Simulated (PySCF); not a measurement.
# C3H7OS: results and run times by method

C3H7OS (SMILES COC(C)=[SH+]) has 12 atoms, and is taken here with a charge of +1 and with spin multiplicity 1. A TDDFT calculation at the PBE0/def2-SVPD level (166 basis functions) needed 14 s in PySCF, on 1 thread of an Arm Neoverse V1. Every run below took under a minute.

Neighbour distances include: C–S 1.71 Å, C–O 1.27 to 1.44 Å, C–C 1.48 Å, S–H 1.35 Å. TDDFT calculation with polarisability, run with PySCF 2.14.0 (with in-house routines). Settings: def2-SVPD (166 functions); density fitting. PBE0 (6 singlets) took 14 s on 1 thread of an Arm Neoverse V1. Result: lowest singlet excitation 5.93 eV, HOMO–LUMO gap 6.66 eV.

The geometry is the same as above. Single point, run with PySCF 2.14.0 (with in-house routines). Settings: def2-TZVP (203 functions); density fitting. ωB97X-D3(BJ) took 9.5 s on 1 thread of an Arm Neoverse V1. Result: energy −591.84510 hartree, HOMO–LUMO gap 11.28 eV.

Times are wall-clock times, each measured once on a shared host, where other jobs can slow it. Results belong to these settings; their convergence is not shown here.
